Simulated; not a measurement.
# B2P2 at 11 levels of theory: results, times and hardware

B2P2 has 4 atoms, and is taken here as neutral and with spin multiplicity 3, which need not be its ground state. A run at the CCSD(T)/def2-TZVPP level (146 basis functions) needed 6.0 s, on 4 threads of an Arm Neoverse V2, building on an earlier run. Every run below took under ten seconds.

Neighbour distances: B–P 1.83 Å, B–B 1.70 Å. Single points, computed with an electronic-structure code. Settings: unrestricted; no search from other starts. Each run used 4 threads of an Arm Neoverse V2.

| Method | Basis | Energy (hartree) | Correlation energy (hartree) | Wall time | Notes |
| --- | --- | --- | --- | --- | --- |
| LDA | def2-TZVP (136 functions) | −729.28962 | – | 0.55 s | started from an earlier run |
| PBE-D4 | def2-TZVP (136 functions) | −731.96984 | – | 1.1 s | started from an earlier run |
| r²SCAN-D4 | def2-TZVP (136 functions) | −732.27575 | – | 2.5 s | started from an earlier run |
| HF | 6-31G (44 functions) | −730.61865 | – | 0.15 s |  |
| CAM-B3LYP-D4 | def2-TZVP (136 functions) | −732.31639 | – | 1.4 s | started from an earlier run |
| PBE0-D4 | def2-TZVP (136 functions) | −732.02907 | – | 1.3 s | started from an earlier run |
| r²SCANh-D4 | def2-TZVP (136 functions) | −732.26921 | – | 2.7 s | started from an earlier run |
| PBE-QIDH | def2-TZVP (136 functions) | −731.82954 | – | 1.9 s | 12 frozen orbitals; started from an earlier run |
| MP2 | def2-TZVP (136 functions) | −731.21708 | −0.42252 | 0.75 s | 12 frozen orbitals; started from an earlier run |
| RPA@PBE | def2-TZVP (136 functions) | −731.49250 | −0.74221 | 1.5 s | 12 frozen orbitals; started from an earlier run |
| CCSD(T) | def2-TZVPP (146 functions) | −731.28769 | −0.49305 | 6.0 s | 12 frozen orbitals; started from an earlier run |

No ratio to PBE-D4/def2-TZVP is drawn for the higher levels, because of different settings or a start from an earlier run. ⟨S²⟩ of the unrestricted determinant reaches 2.17, against 2.00 for a pure spin state.

The CCSD(T)/def2-TZVPP run was launched with `dft run in.yaml --threads 4 --pin off --events-out ev --progress --plain --max-ram 3916MiB`.

Each time is the wall time of a single run on a host shared with other jobs, which makes it rough. The program was a development build of December 2026, and later builds may differ in speed. The results hold for the settings shown, and need not be converged.
